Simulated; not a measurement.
# CHNSi at 12 levels of theory: results, times and hardware

CHNSi has 4 atoms, and is taken here as neutral and with spin multiplicity 1. A run at the CCSDT(Q)/cc-pVTZ level (108 basis functions) took 29 s, on one NVIDIA H100 GPU and 2 threads of an AMD EPYC 7R13 (Zen 3).

Neighbour distances: Si–N 1.68 Å, C–N 1.21 Å, C–H 1.08 Å. Single points, run with an electronic-structure code.

| Method | Basis | Energy (hartree) | Correlation energy (hartree) | Wall time | Hardware | Notes |
| --- | --- | --- | --- | --- | --- | --- |
| LDA | cc-pVTZ (108 functions) | −380.92731 | – | 3.6 s | 1 thread, AMD EPYC 7R13 (Zen 3) | unrestricted |
| PBE | cc-pVTZ (108 functions) | −382.62500 | – | 6.5 s | 1 thread, AMD EPYC 7R13 (Zen 3) | unrestricted |
| r²SCAN | cc-pVTZ (108 functions) | −382.80372 | – | 23 s | 1 thread, AMD EPYC 7R13 (Zen 3) | unrestricted |
| HF | cc-pVTZ (108 functions) | −381.77081 | – | 7.5 s | 1 thread, AMD EPYC 7R13 (Zen 3) | unrestricted |
| B3LYP | cc-pVTZ (108 functions) | −382.90074 | – | 10 s | 1 thread, AMD EPYC 7R13 (Zen 3) | unrestricted |
| PBE0 | cc-pVTZ (108 functions) | −382.64150 | – | 13 s | 1 thread, AMD EPYC 7R13 (Zen 3) | unrestricted |
| ωB97M-V | cc-pVTZ (108 functions) | −382.81933 | – | 74 s | 1 thread, AMD EPYC 7R13 (Zen 3) | unrestricted |
| B2PLYP | cc-pVTZ (108 functions) | −382.68101 | – | 26 s | 1 thread, AMD EPYC 7R13 (Zen 3) | 7 frozen orbitals; unrestricted |
| MP2 | cc-pVDZ (51 functions) | −382.06090 | −0.33207 | 13 s | 1 thread, Intel Xeon at 2.5 GHz | 7 frozen orbitals; unrestricted; also forces |
| RPA@PBE | cc-pVTZ (108 functions) | −382.44017 | −0.71569 | 12 s | 1 thread, AMD EPYC 7R13 (Zen 3) | 7 frozen orbitals; unrestricted |
| CCSD(T) | cc-pVTZ (108 functions) | −382.22979 | −0.49387 | 7.0 s | 1 thread, AMD EPYC 7R13 (Zen 3) | 7 frozen orbitals |
| CCSD(T) | def2-QZVPP (214 functions) | −382.26720 | −0.51876 | 2.1 min | 1 thread, Intel Xeon 6975P-C (Granite Rapids) | 7 frozen orbitals |
| CCSDT(Q) | cc-pVTZ (108 functions) | −382.23411 | −0.49819 | 29 s | 1 × NVIDIA H100 + 2 threads, AMD EPYC 7R13 (Zen 3) | 7 frozen orbitals |

No ratio to PBE/cc-pVTZ is drawn for the higher levels, because of different hardware or settings or searches for a lower state. ⟨S²⟩ of the unrestricted determinant reaches 1.06, against 0.00 for a pure spin state. CCSDT(Q)/cc-pVTZ lies 4.32 millihartree below CCSD(T)/cc-pVTZ.

The CCSDT(Q)/cc-pVTZ run was launched with `dft run in.yaml --threads 2 --pin off --events-out ev --progress --plain --max-ram 24576MiB --backend cuda --devices 0, --max-vram 18GiB`.

Times are wall-clock times, each measured once on a shared host, where other jobs can slow it. Other jobs may have used the GPU too. The times of the program are those of a development build of December 2026. Unless noted, its times include a search for a lower state from other starts. The results hold for the settings shown, and need not be converged.
